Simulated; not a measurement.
# HfSeS: results and run times by method

The system is a crystal of composition HfSeS. A run at the r²SCAN level (3 atoms, 8×8×4 k mesh) took 32 s, on 1 thread of an Intel Xeon at 2.7 GHz, building on an earlier run. Every run below took under five minutes.

Cell: 3 atoms, space group Cm, edges of 3.713, 3.713 and 6.996 Å, angles of 90.9°, 90.9° and 60°, 27.83 Å³ per atom. Single points, run with an electronic-structure code. Settings: an 8×8×4 k mesh; no spin polarisation. Hardware for each run: 1 thread of an Intel Xeon at 2.7 GHz.

| Method | Basis | Gap (eV) | Pressure (GPa) | Wall time | Notes |
| --- | --- | --- | --- | --- | --- |
| PBE | PAW, 420 eV | 0.78 | 0.0 | 1.7 min | also forces, stress, bands on a path, DOS, Bader charges, populations and fields on a grid |
| r²SCAN | PAW, 500 eV | 1.11 | – | 32 s | started from an earlier run; also analysis of states |

No cost ratio is given, since the runs differ in settings.

The r²SCAN run was launched with `dft run input.yaml --threads 1 --pin off --max-ram 2560MiB --backend cpu --events-out ev --progress --plain --runs-dir out`.

Times are wall-clock times, each measured once on a host shared with other jobs, which makes it rough. The times of the program are those of a development build of December 2026. Gaps are read on the k mesh, which can miss the band edges. The results hold for the settings shown, and need not be converged.
